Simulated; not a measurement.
# How long does CCSD(T) take for CBr3F?

CBr3F (SMILES F[Br+][C-](Br)Br) has 5 atoms, and is taken here as neutral and with spin multiplicity 1. A run at the CCSD(T)/def2-SVP level (124 basis functions) finished in 73 s, on 2 threads of an Arm Neoverse N1. Every run below took under five minutes.

Neighbour distances: Br–F 1.97 Å, C–Br 1.85 to 1.88 Å. Single points, computed with an electronic-structure code. Each run used 2 threads of an Arm Neoverse N1.
- PBE0 (def2-TZVPD, 248 functions; also forces): 35 s; energy −7859.31719 hartree, HOMO–LUMO gap 3.83 eV, dipole 5.76 D
- MP2 (def2-TZVPP, 206 functions; 29 frozen orbitals): 23 s; energy −7855.70209 hartree, correlation energy −1.28148 hartree
- CCSD(T) (def2-SVP, 124 functions; 29 frozen orbitals): 73 s; energy −7854.36789 hartree, correlation energy −1.08232 hartree

No ratio to PBE0/def2-TZVPD is drawn for MP2/def2-TZVPP or CCSD(T)/def2-SVP, since the runs differ in settings.

Another geometry was used too. Neighbour distances: Br–F 2.08 Å, C–Br 1.80 to 1.86 Å. Single point, computed with an electronic-structure code. Settings: def2-SVP (124 functions); no search from other starts. r²SCAN-D4 took 4.5 s on 2 threads of an Arm Neoverse N1. Result: energy −7859.15250 hartree.

The CCSD(T)/def2-SVP run was launched with `dft run input.yaml --threads 2 --pin off --max-ram 4350MiB --events-out events.jsonl --progress --plain --runs-dir runs`.

Times are wall-clock times, each measured once on a shared host, where other jobs can slow it. The times of the program are those of a development build of December 2026. Unless noted, its times include a search for a lower state from other starts. The results hold for the settings shown, and need not be converged.
